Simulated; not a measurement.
# How long does PBE0 take for C6H8AsCu?

C6H8AsCu has 16 atoms, and is taken here as neutral and with spin multiplicity 3, which need not be its ground state. A run at the PBE0-D4/def2-TZVP level (327 basis functions) finished in 28 s, on one NVIDIA H100 GPU and 2 threads of an AMD EPYC 7R13 (Zen 3). Every run below took under a minute.

Neighbour distances include: Cu–As 2.29 Å, Cu–C 1.89 Å, C–C 1.40 to 1.41 Å, As–H 1.51 Å. Single points, computed with an electronic-structure code. Settings: def2-TZVP (327 functions); unrestricted; no search from other starts. Each run used one NVIDIA H100 GPU and 2 threads of an AMD EPYC 7R13 (Zen 3).
- PBE-D4 (started from an earlier run): 17 s; energy −4108.92173 hartree
- r²SCAN-D4 (started from an earlier run): 18 s; energy −4109.63854 hartree
- PBE0-D4: 28 s; energy −4108.99092 hartree

No ratio to PBE-D4 is drawn for r²SCAN-D4 or PBE0-D4, because of different settings or a start from an earlier run.

The PBE0-D4 run was launched with `dft run in.yaml --threads 2 --pin off --events-out ev --progress --plain --max-ram 32768MiB --backend cuda --devices 0, --max-vram 18GiB`.

Each time is the wall time of a single run on a host shared with other jobs, which makes it rough. Other jobs may have used the GPU too. The times of the program are those of a development build of December 2026. The results hold for the settings shown, and need not be converged.
